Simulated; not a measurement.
# NiAl3 at 3 levels of theory: results, times and hardware

NiAl3 has 4 atoms, and is taken here with a charge of +1 and with spin multiplicity 1. A run at the PBE0-D4/def2-TZVP level (156 basis functions) needed 4.3 s, on 2 threads of an Arm Neoverse V2, building on an earlier run.

Neighbour distances: Ni–Al 2.22 Å, Al–Al 2.66 Å. Single points, run with an electronic-structure code. Settings: def2-TZVP (156 functions); no search from other starts; started from an earlier run. Each run used 2 threads of an Arm Neoverse V2.
- PBE-D4: 2.4 s; energy −2234.82608 hartree, HOMO–LUMO gap 1.58 eV
- r²SCAN-D4: 6.5 s; energy −2235.33460 hartree, HOMO–LUMO gap 1.73 eV
- PBE0-D4: 4.3 s; energy −2234.82451 hartree, HOMO–LUMO gap 2.83 eV

No ratio to PBE-D4 is drawn for r²SCAN-D4 or PBE0-D4, because of a start from an earlier run.

The PBE0-D4 run was launched with `dft run in.yaml --threads 2 --pin off --events-out ev --progress --plain --max-ram 4352MiB`.

Each time is the wall time of a single run on a shared host, where other jobs can slow it. The program was a development build of December 2026, and later builds may differ in speed. Results belong to these settings; their convergence is not shown here.
